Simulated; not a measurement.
# NbHO3 at 12 levels of theory: results, times and hardware

NbHO3 has 5 atoms, and is taken here as neutral and with spin multiplicity 1. A run at the CCSD(T)/def2-TZVPP level (163 basis functions) needed 56 s, on 2 threads of an Arm Neoverse V2, building on an earlier run.

Neighbour distances: Nb–O 1.72 to 1.93 Å, O–H 0.96 Å. Single points, run with an electronic-structure code. Settings: no search from other starts; core potential. Hardware for each run: 2 threads of an Arm Neoverse V2.

| Method | Basis | Energy (hartree) | Correlation energy (hartree) | HOMO–LUMO gap (eV) | Dipole (D) | Wall time | Notes |
| --- | --- | --- | --- | --- | --- | --- | --- |
| LDA | def2-TZVP (139 functions) | −281.79199 | – | 2.31 | – | 0.75 s | started from an earlier run |
| PBE-D4 | def2-TZVP (139 functions) | −283.30017 | – | 2.31 | 4.67 | 1.5 s | started from an earlier run; also forces |
| B97M-V | def2-TZVP (139 functions) | −283.42236 | – | 2.79 | – | 6.0 s | started from an earlier run |
| r²SCAN-D4 | def2-TZVP (139 functions) | −283.41733 | – | 2.92 | – | 2.6 s | started from an earlier run |
| HF | def2-TZVP (139 functions) | −281.71895 | – | 11.02 | – | 0.65 s | started from an earlier run |
| B3LYP-D4 | def2-TZVP (139 functions) | −283.50807 | – | 4.00 | – | 1.8 s | started from an earlier run |
| HSE06-D4 | def2-TZVP (139 functions) | −283.21882 | – | 3.85 | – | 1.6 s | started from an earlier run |
| PBE0-D4 | def2-TZVP (139 functions) | −283.22897 | – | 4.63 | – | 1.4 s | started from an earlier run |
| PBE-QIDH | def2-mTZVPP (110 functions) | −283.02600 | – | – | – | 3.6 s | 3 frozen orbitals; unrestricted |
| MP2 | def2-TZVP (139 functions) | −282.87402 | −1.15506 | – | – | 1.1 s | 3 frozen orbitals; started from an earlier run |
| RPA@PBE | def2-TZVP (139 functions) | −283.26426 | −1.62052 | – | – | 2.8 s | 3 frozen orbitals; started from an earlier run |
| CCSD(T) | def2-TZVPP (163 functions) | −282.94790 | −1.21834 | – | – | 56 s | 3 frozen orbitals; started from an earlier run |

No ratio to PBE-D4/def2-TZVP is drawn for the higher levels, since the runs differ in settings.

The CCSD(T)/def2-TZVPP run was launched with `dft run in.yaml --threads 2 --pin off --events-out ev --progress --plain --max-ram 4352MiB`.

Each time is the wall time of a single run on a shared host, where other jobs can slow it. The times of the program are those of a development build of December 2026. Results belong to these settings; their convergence is not shown here.
